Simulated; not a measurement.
# C2H5BN: results and run times by method

C2H5BN has 9 atoms, and is taken here with a charge of −1 and with spin multiplicity 1. A run at the CCSD(T)/def2-TZVPPD level (233 basis functions) needed 99 s, on 2 threads of an Intel Xeon 6975P-C (Granite Rapids). Every run below took under five minutes.

Neighbour distances include: C–N 1.28 Å, C–C 1.48 Å, B–C 1.55 to 1.66 Å, N–H 1.03 Å. Single points, run with an electronic-structure code. Settings: def2-TZVPPD (233 functions). Hardware for each run: 2 threads of an Intel Xeon 6975P-C (Granite Rapids).
- PBE-D4: 1.8 s; energy −158.65241 hartree
- r²SCAN-D4: 2.9 s; energy −158.76086 hartree
- B3LYP-D4: 2.4 s; energy −158.87955 hartree
- PBE0-D4: 1.8 s; energy −158.66488 hartree, HOMO–LUMO gap 4.63 eV
- ωB97M-V: 6.0 s; energy −158.78316 hartree
- CCSD(T) (4 frozen orbitals): 99 s; energy −158.50465 hartree, correlation energy −0.72800 hartree

With matching settings and hardware, r²SCAN-D4 took about 1.6 times as long as PBE-D4, ωB97M-V about 3.3 times and CCSD(T) about 55 times.

The CCSD(T) run was launched with `dft run in.yaml --threads 2 --pin off --events-out ev --progress --plain --max-ram 4352MiB`.

Times are wall-clock times, each measured once on a shared host, where other jobs can slow it. The program was a development build of December 2026, and later builds may differ in speed. Unless noted, its times include a search for a lower state from other starts. Results belong to these settings; their convergence is not shown here.
